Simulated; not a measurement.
The cost of calculations on CH5NSSi

CH5NSSi (SMILES C=N[SiH2]S) has 9 atoms, and is taken here as neutral and with spin multiplicity 1. A run at the CCSD(T)/def2-TZVPP level (216 basis functions) finished in 52 s, on 2 threads of an Intel Xeon Platinum 8488C (Sapphire Rapids).

Neighbour distances include: Si–S 2.13 Å, Si–N 1.74 Å, C–N 1.26 Å, S–H 1.34 Å. Single points, computed with an electronic-structure code. Hardware for each run: 2 threads of an Intel Xeon Platinum 8488C (Sapphire Rapids).

Method        Basis                       Energy (hartree)  Correlation energy (hartree)  HOMO–LUMO gap (eV)  Dipole (D)  Wall time  Notes
LDA           def2-TZVPP (216 functions)  −780.25806        –                             3.52                –           1.3 s
BLYP-D4       def2-TZVPP (216 functions)  −783.60281        –                             3.73                –           1.9 s
B97M-V        def2-TZVPP (216 functions)  −783.44483        –                             4.43                –           7.0 s
r²SCAN-D4     def2-TZVPP (216 functions)  −783.51932        –                             4.17                1.50        3.9 s      also forces
CAM-B3LYP-D4  def2-TZVPP (216 functions)  −783.60307        –                             8.75                –           3.1 s
HSE06-D4      def2-TZVPP (216 functions)  −783.23759        –                             5.37                –           3.0 s
PBE0-D4       def2-TZVPP (216 functions)  −783.25718        –                             6.16                –           2.8 s
B2PLYP        def2-TZVPP (216 functions)  −783.30157        –                             –                   –           4.9 s      12 frozen orbitals
MP2           def2-QZVPP (404 functions)  −782.51282        −0.70849                      –                   –           18 s       12 frozen orbitals
RPA@PBE       def2-TZVPP (216 functions)  −782.85028        −1.12302                      –                   –           3.9 s      12 frozen orbitals
CCSD(T)       def2-TZVPP (216 functions)  −782.51535        −0.73595                      –                   –           52 s       12 frozen orbitals

With matching settings and hardware, B2PLYP/def2-TZVPP took about 3.7 times as long as LDA/def2-TZVPP, RPA@PBE/def2-TZVPP about 3.0 times and CCSD(T)/def2-TZVPP about 40 times. No ratio to LDA/def2-TZVPP is drawn for r²SCAN-D4/def2-TZVPP or MP2/def2-QZVPP, since the runs differ in settings.

The CCSD(T)/def2-TZVPP run was launched with:
    dft run in.yaml --threads 2 --pin off --events-out ev --progress --plain --max-ram 4352MiB

Each time is the wall time of a single run on a shared host, where other jobs can slow it. The program was a development build of December 2026, and later builds may differ in speed. Unless noted, its times include a search for a lower state from other starts. Results belong to these settings; their convergence is not shown here.
